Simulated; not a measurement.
What r²SCAN and CCSD(T) cost for C2H7BO3Si

C2H7BO3Si (SMILES COB1OC[SiH2]O1) has 14 atoms, and is taken here as neutral and with spin multiplicity 1. A run at the CCSD(T)/def2-SVP level (137 basis functions) finished in 15 s, on 4 threads of an Intel Xeon Platinum 8259CL (Cascade Lake). Every run below took under a minute.

Neighbour distances include: Si–O 1.70 Å, Si–C 1.93 Å, C–O 1.42 to 1.44 Å, B–O 1.36 to 1.39 Å. Single points, run with an electronic-structure code. Hardware for each run: 4 threads of an Intel Xeon Platinum 8259CL (Cascade Lake).

Method   Basis                       Energy (hartree)  Correlation energy (hartree)  Wall time  Notes
MP2      def2-TZVPP (326 functions)  −619.59701        −1.24879                      7.2 s      11 frozen orbitals
CCSD(T)  def2-SVP (137 functions)    −618.92887        −1.07809                      15 s       11 frozen orbitals

No ratio is drawn from the two times, since the runs differ in settings.

Another geometry was used too. Neighbour distances include: Si–O 1.63 Å, Si–C 1.93 Å, C–O 1.41 to 1.43 Å, B–O 1.34 to 1.38 Å. Single point, run with an electronic-structure code. Settings: def2-SVP (137 functions); no search from other starts. r²SCAN-D4 took 1.4 s on 4 threads of an Intel Xeon Platinum 8259CL (Cascade Lake). Result: energy −620.06042 hartree.

The CCSD(T)/def2-SVP run was launched with:
    dft run input.yaml --threads 4 --pin off --max-ram 7830MiB --events-out events.jsonl --progress --plain --runs-dir runs

Times are wall-clock times, each measured once on a host shared with other jobs, which makes it rough. The program was a development build of December 2026, and later builds may differ in speed. Unless noted, its times include a search for a lower state from other starts. Results belong to these settings; their convergence is not shown here.
